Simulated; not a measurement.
# What LDA and CCSD(T) cost for CH2OTe

CH2OTe (SMILES O=C[TeH]) has 5 atoms, and is taken here as neutral and with spin multiplicity 1. A run at the CCSD(T)/def2-TZVPP level (140 basis functions) finished in 22 s, on 2 threads of an Arm Neoverse V2. Every run below took under a minute.

Neighbour distances: C–Te 2.14 Å, C–O 1.19 Å, Te–H 1.66 Å, C–H 1.11 Å. Single points, run with an electronic-structure code. Settings: core potential. Hardware for each run: 2 threads of an Arm Neoverse V2.

| Method | Basis | Energy (hartree) | Correlation energy (hartree) | HOMO–LUMO gap (eV) | Dipole (D) | Wall time | Notes |
| --- | --- | --- | --- | --- | --- | --- | --- |
| LDA | def2-TZVPP (140 functions) | −381.29700 | – | 3.57 | – | 0.65 s |  |
| BLYP-D4 | def2-TZVPP (140 functions) | −382.52060 | – | 3.62 | – | 1.0 s |  |
| B97M-V | def2-TZVPP (140 functions) | −382.54825 | – | 4.16 | – | 4.9 s |  |
| r²SCAN-D4 | def2-TZVPP (140 functions) | −382.62823 | – | 4.08 | 2.11 | 2.5 s | also forces |
| HSE06-D4 | def2-TZVPP (140 functions) | −382.45843 | – | 4.92 | – | 1.4 s |  |
| PBE0-D4 | def2-TZVPP (140 functions) | −382.46557 | – | 5.70 | – | 1.2 s |  |
| r²SCANh-D4 | def2-TZVPP (140 functions) | −382.60725 | – | 4.83 | – | 2.5 s |  |
| PBE-QIDH | def2-TZVPP (140 functions) | −382.27738 | – | – | – | 2.8 s | 6 frozen orbitals |
| MP2 | def2-QZVPP (256 functions) | −381.96624 | −1.04381 | – | – | 7.0 s | 6 frozen orbitals |
| RPA@PBE | def2-TZVPP (140 functions) | −382.08062 | −1.21041 | – | – | 2.9 s | 6 frozen orbitals |
| CCSD(T) | def2-TZVPP (140 functions) | −381.78561 | −0.87038 | – | – | 22 s | 6 frozen orbitals |

At the same numerical settings on the same kind of machine, PBE-QIDH/def2-TZVPP took about 2.8 times as long as BLYP-D4/def2-TZVPP, RPA@PBE/def2-TZVPP about 2.9 times and CCSD(T)/def2-TZVPP about 22 times. No ratio to BLYP-D4/def2-TZVPP is drawn for r²SCAN-D4/def2-TZVPP or MP2/def2-QZVPP, since the runs differ in settings.

The CCSD(T)/def2-TZVPP run was launched with `dft run in.yaml --threads 2 --pin off --events-out ev --progress --plain --max-ram 4352MiB`.

Each time is the wall time of a single run on a shared host, where other jobs can slow it. The program was a development build of December 2026, and later builds may differ in speed. Unless noted, its times include a search for a lower state from other starts. The results hold for the settings shown, and need not be converged.
